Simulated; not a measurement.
# How long does CCSD(T) take for Be4S4?

Be4S4 has 8 atoms, and is taken here with a charge of +1 and with spin multiplicity 2. A run at the CCSD(T)/def2-SVP level (108 basis functions) took 19 s, on 4 threads of an Intel Xeon Platinum 8488C (Sapphire Rapids), building on an earlier run.

Neighbour distances: Be–S 1.96 to 2.14 Å, Be–Be 2.23 to 2.39 Å. Single points, run with an electronic-structure code. Settings: unrestricted; no search from other starts. Each run used 4 threads of an Intel Xeon Platinum 8488C (Sapphire Rapids).

| Method | Basis | Energy (hartree) | Correlation energy (hartree) | Wall time | Notes |
| --- | --- | --- | --- | --- | --- |
| PBE-D4 | def2-TZVP (224 functions) | −1651.08202 | – | 3.8 s | started from an earlier run; also forces |
| revPBE-D4 | def2-TZVP (224 functions) | −1651.60376 | – | 3.4 s | started from an earlier run |
| B97M-V | def2-TZVP (224 functions) | −1651.55497 | – | 9.5 s | started from an earlier run |
| r²SCAN-D4 | def2-TZVP (224 functions) | −1651.73510 | – | 6.5 s | started from an earlier run |
| HF | STO-3G (56 functions) | −1630.82064 | – | 0.30 s |  |
| LC-ωPBE | def2-TZVP (224 functions) | −1651.31436 | – | 8.5 s | started from an earlier run |
| PBE0-D4 | def2-TZVP (224 functions) | −1651.23015 | – | 7.5 s | started from an earlier run |
| MP2 | def2-TZVP (224 functions) | −1649.71515 | −0.91208 | 5.5 s | 20 frozen orbitals; started from an earlier run |
| CCSD(T) | def2-SVP (108 functions) | −1648.83607 | −0.66935 | 19 s | 20 frozen orbitals; started from an earlier run |

No ratio to PBE-D4/def2-TZVP is drawn for the higher levels, since the runs differ in settings.

The CCSD(T)/def2-SVP run was launched with `dft run in.yaml --threads 4 --pin off --events-out ev --progress --plain --max-ram 4787MiB`.

Times are wall-clock times, each measured once on a shared host, where other jobs can slow it. The times of the program are those of a development build of December 2026. The results hold for the settings shown, and need not be converged.
